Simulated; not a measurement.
# Timings for Li4Te2: PBE, PBE0 and more

Li4Te2 has 6 atoms, and is taken here as neutral and with spin multiplicity 3, which need not be its ground state. A run at the PBE0-D4/def2-TZVPD level (186 basis functions) needed 23 s, on 4 threads of an Arm Neoverse V1. Every run below took under a minute.

Neighbour distances: Li–Te 2.55 to 2.65 Å, Li–Li 2.62 to 3.04 Å. Single points, computed with an electronic-structure code. Settings: def2-TZVPD (186 functions); unrestricted; no search from other starts; core potential. Each one ran with 4 threads of an Arm Neoverse V1.

| Method | Energy (hartree) | Wall time | Notes |
| --- | --- | --- | --- |
| PBE-D4 | −566.20132 | 11 s | started from an earlier run |
| r²SCAN-D4 | −566.49890 | 23 s | started from an earlier run |
| PBE0-D4 | −566.25538 | 23 s |  |

No ratio to PBE-D4 is drawn for r²SCAN-D4 or PBE0-D4, because of different settings or a start from an earlier run.

The PBE0-D4 run was launched with `dft run in.yaml --threads 4 --pin off --events-out ev --progress --plain --max-ram 3916MiB`.

Each time is the wall time of a single run on a host shared with other jobs, which makes it rough. The program was a development build of December 2026, and later builds may differ in speed. Results belong to these settings; their convergence is not shown here.
